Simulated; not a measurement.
Timings for Si2O5: PBE, CCSD(T) and more

Si2O5 has 7 atoms, and is taken here with a charge of −1 and with spin multiplicity 2. A run at the CCSD(T)/def2-SVPD level (163 basis functions) finished in 2.7 min, on 4 threads of an Arm Neoverse V2, building on an earlier run. Every run below took under five minutes.

Neighbour distances: Si–O 1.56 to 1.80 Å, O–O 1.50 Å. Single points, run with an electronic-structure code. Settings: unrestricted; no search from other starts; started from an earlier run. Hardware for each run: 4 threads of an Arm Neoverse V2.

Method     Basis                       Energy (hartree)  Correlation energy (hartree)  Wall time  Notes
PBE-D4     def2-TZVPD (286 functions)  −954.81511        –                             5.5 s      also forces
r²SCAN-D4  def2-TZVPD (286 functions)  −955.24545        –                             11 s
B3LYP-D4   def2-TZVPD (286 functions)  −955.51040        –                             11 s
PBE0-D4    def2-TZVPD (286 functions)  −954.82249        –                             10 s
ωB97M-V    def2-TZVPD (286 functions)  −955.34233        –                             25 s
MP2        def2-TZVPD (286 functions)  −953.89010        −1.40507                      10 s       15 frozen orbitals
CCSD(T)    def2-SVPD (163 functions)   −953.02133        −1.20802                      2.7 min    15 frozen orbitals

No ratio to PBE-D4/def2-TZVPD is drawn for the higher levels, since the runs differ in settings.

The CCSD(T)/def2-SVPD run was launched with:
    dft run in.yaml --threads 4 --pin off --events-out ev --progress --plain --max-ram 4787MiB

Each time is the wall time of a single run on a shared host, where other jobs can slow it. The times of the program are those of a development build of December 2026. Results belong to these settings; their convergence is not shown here.
